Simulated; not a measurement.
How long does CCSDT(Q) take for GaPNH?

GaPNH has 4 atoms, and is taken here as neutral and with spin multiplicity 3, which need not be its ground state. A run at the CCSDT(Q)/cc-pVDZ level (64 basis functions) needed 81 s, on 1 thread of an Arm Neoverse V1.

Neighbour distances: Ga–N 1.93 Å, P–N 1.68 Å, N–H 1.02 Å. Single points, run with an electronic-structure code. Settings: cc-pVDZ (64 functions); unrestricted. Each one ran with 1 thread of an Arm Neoverse V1.

Method    Energy (hartree)  Correlation energy (hartree)  Dipole (D)  Wall time  Notes
PBE       −2320.98573       –                             –           7.0 s
r²SCAN    −2321.42649       –                             1.93        14 s       also forces
HF        −2318.98538       –                             –           3.5 s
B3LYP     −2321.56614       –                             –           3.5 s
r²SCAN0   −2321.38889       –                             –           9.5 s
ωB97X-V   −2321.23692       –                             –           14 s
B2PLYP    −2320.89844       –                             –           4.0 s      20 frozen orbitals
MP2       −2319.29387       −0.30850                      –           4.3 s      15 frozen orbitals; also forces
RPA@PBE   −2319.44557       −0.50510                      –           9.5 s      20 frozen orbitals
CCSD(T)   −2319.31911       −0.33373                      –           17 s       20 frozen orbitals; also forces
CCSDT(Q)  −2319.32111       −0.33572                      –           81 s       20 frozen orbitals

No ratio to PBE is drawn for the higher levels, because of different settings or searches for a lower state. CCSDT(Q) lies 2.00 millihartree below CCSD(T).

Another geometry was used too. Neighbour distances: Ga–N 1.96 Å, P–N 1.61 Å, N–H 1.08 Å. The geometry need not be a minimum. Single points, run with an electronic-structure code. Each one ran with 1 thread of an Arm Neoverse V1.

Method               Basis                   Energy (hartree)  Wall time  Notes
PBE                  cc-pVDZ (64 functions)  −2320.97971       3.2 s      unrestricted
FIC-NEVPT4(SD)(6,7)  STO-3G (33 functions)   −2292.32158       14 s       frozen core; restricted open-shell

No ratio is drawn from the two times, since the runs differ in settings.

The CCSDT(Q)/cc-pVDZ run was launched with:
    dft run in.yaml --threads 1 --pin off --events-out ev --progress --plain --max-ram 2393MiB

Each time is the wall time of a single run on a shared host, where other jobs can slow it. The program was a development build of December 2026, and later builds may differ in speed. Unless noted, its times include a search for a lower state from other starts. Results belong to these settings; their convergence is not shown here.
